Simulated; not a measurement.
# PbSn3Se4 at 4 levels of theory: results, times and hardware

The system is a crystal of composition PbSn3Se4. A run at the HSE06 level (8 atoms, 6×6×4 k mesh) needed 95 min, on 4 threads of an Intel Xeon at 2.7 GHz.

Starting cell: 8 atoms, space group C2/m, edges of 4.285, 7.422 and 7.422 Å, angles of 99.6°, 90° and 106.8°, 27.82 Å³ per atom. Relaxations of cell and atoms, run with an electronic-structure code. Settings: a 10×10×6 k mesh; no spin polarisation.
- LDA (plane waves to 420 eV with PAW; also fields on a grid): 5.8 min on 4 threads of an Intel Xeon at 2.7 GHz; relaxed volume 26.11 Å³/atom, gap 0.25 eV
- PBEsol (plane waves to 420 eV with PAW): 3.8 min on 4 threads of an Arm Neoverse V2; relaxed volume 26.84 Å³/atom, gap 0.25 eV
- r²SCAN (plane waves to 500 eV with PAW; also fields on a grid): 8.8 min on 4 threads of an Arm Neoverse V2; relaxed volume 27.83 Å³/atom, gap 0.18 eV

No ratio to LDA is drawn for r²SCAN, since the runs differ in hardware and settings.

Another cell: 8 atoms, space group C2/m, edges of 4.234, 7.332 and 7.338 Å, angles of 99.6°, 90° and 106.8°, 26.84 Å³ per atom. Single points with forces, stress and bands on a path, run with an electronic-structure code. Settings: plane waves to 420 eV with PAW; no spin polarisation.
- PBEsol (10×10×6 mesh): 40 s on 4 threads of an Arm Neoverse V2; gap 0.25 eV, pressure 0.0 GPa, largest force 0.000 eV/Å
- HSE06 (6×6×4 mesh; also fields on a grid): 95 min on 4 threads of an Intel Xeon at 2.7 GHz; gap 0.26 eV, pressure 1.7 GPa, largest force 0.012 eV/Å

No cost ratio is given, since the runs differ in hardware and settings.

The HSE06 run was launched with `dft run input.yaml --threads 4 --pin off --max-ram 10240MiB --backend cpu --events-out ev --progress --plain --runs-dir out`.

Each time is the wall time of a single run on a shared host, where other jobs can slow it. The program was a development build of December 2026, and later builds may differ in speed. Gaps are read on the k mesh, which can miss the band edges. Results belong to these settings; their convergence is not shown here.
